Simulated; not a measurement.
# Si3NH7Cl2: results and run times by method

Si3NH7Cl2 (SMILES [SiH3]N([SiH2]Cl)[SiH2]Cl) has 13 atoms, and is taken here as neutral and with spin multiplicity 1. A run at the CCSD(T)/def2-TZVPP level (339 basis functions) finished in 9.0 s, on one NVIDIA H100 GPU and 2 threads of an AMD EPYC 7R13 (Zen 3). Every run below took under ten seconds.

Neighbour distances: Si–Cl 2.06 Å, Si–N 1.72 to 1.75 Å, Si–H 1.48 to 1.49 Å. Single points, computed with an electronic-structure code. Each run used one NVIDIA H100 GPU and 2 threads of an AMD EPYC 7R13 (Zen 3).

| Method | Basis | Energy (hartree) | Correlation energy (hartree) | HOMO–LUMO gap (eV) | Dipole (D) | Wall time | Notes |
| --- | --- | --- | --- | --- | --- | --- | --- |
| PBE-D4 | def2-TZVPP (339 functions) | −1847.19959 | – | 5.56 | 1.00 | 7.0 s | also forces |
| r²SCAN-D4 | def2-TZVPP (339 functions) | −1847.93117 | – | 6.24 | 1.06 | 6.0 s | also forces |
| PBE0-D4 | def2-TZVPP (339 functions) | −1847.37216 | – | 7.73 | – | 4.2 s |  |
| ωB97M-V | def2-TZVPP (339 functions) | −1847.96394 | – | 11.67 | 1.07 | 6.5 s | also forces |
| ωB97X-V | def2-TZVPP (339 functions) | −1847.81236 | – | 12.12 | – | 7.5 s |  |
| B2PLYP | def2-TZVPP (339 functions) | −1847.43024 | – | – | – | 9.0 s | 26 frozen orbitals |
| MP2 | def2-QZVPP (617 functions) | −1845.69307 | −1.03947 | – | – | 9.5 s | 26 frozen orbitals |
| CCSD(T) | def2-TZVPP (339 functions) | −1845.67640 | −1.07911 | – | – | 9.0 s | 26 frozen orbitals |

No ratio to PBE-D4/def2-TZVPP is drawn for the higher levels, because of different settings or a GPU on a shared host. A busy host probably lengthened the runs of PBE-D4/def2-TZVPP, ωB97X-V/def2-TZVPP and B2PLYP/def2-TZVPP.

The CCSD(T)/def2-TZVPP run was launched with `dft run in.yaml --threads 2 --pin off --events-out ev --progress --plain --max-ram 32768MiB --backend cuda --devices 0, --max-vram 18GiB`.

Each time is the wall time of a single run on a shared host, where other jobs can slow it. Other jobs may have used the GPU too. The program was a development build of December 2026, and later builds may differ in speed. Unless noted, its times include a search for a lower state from other starts. The results hold for the settings shown, and need not be converged.
